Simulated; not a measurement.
# CBBrO: results and run times by method

CBBrO (SMILES O=[B-]=[C+]Br) has 4 atoms, and is taken here as neutral and with spin multiplicity 3, which need not be its ground state. A run at the CCSD(T)/def2-TZVPP level (141 basis functions) needed 5.2 min, on 1 thread of an Intel Xeon at 2.5 GHz (Skylake/Cascade Lake). Every run below took under ten minutes.

Neighbour distances: C–Br 1.79 Å, B–O 1.21 Å, B–C 1.46 Å. Single points, computed with an electronic-structure code. Settings: unrestricted. Each run used 1 thread of an Intel Xeon at 2.5 GHz (Skylake/Cascade Lake).

| Method | Basis | Energy (hartree) | Correlation energy (hartree) | Dipole (D) | Wall time | Notes |
| --- | --- | --- | --- | --- | --- | --- |
| PBE0 | def2-TZVPD (171 functions) | −2711.86272 | – | 3.77 | 23 s | also forces |
| CCSD(T) | def2-TZVPP (141 functions) | −2710.58728 | −0.73876 | – | 5.2 min | 12 frozen orbitals |

No ratio is drawn from the two times, since the runs differ in settings.

The CCSD(T)/def2-TZVPP run was launched with `dft run input.yaml --threads 1 --pin off --max-ram 2610MiB --events-out events.jsonl --progress --plain --runs-dir runs`.

Each time is the wall time of a single run on a host shared with other jobs, which makes it rough. The program was a development build of December 2026, and later builds may differ in speed. Unless noted, its times include a search for a lower state from other starts. The results hold for the settings shown, and need not be converged.
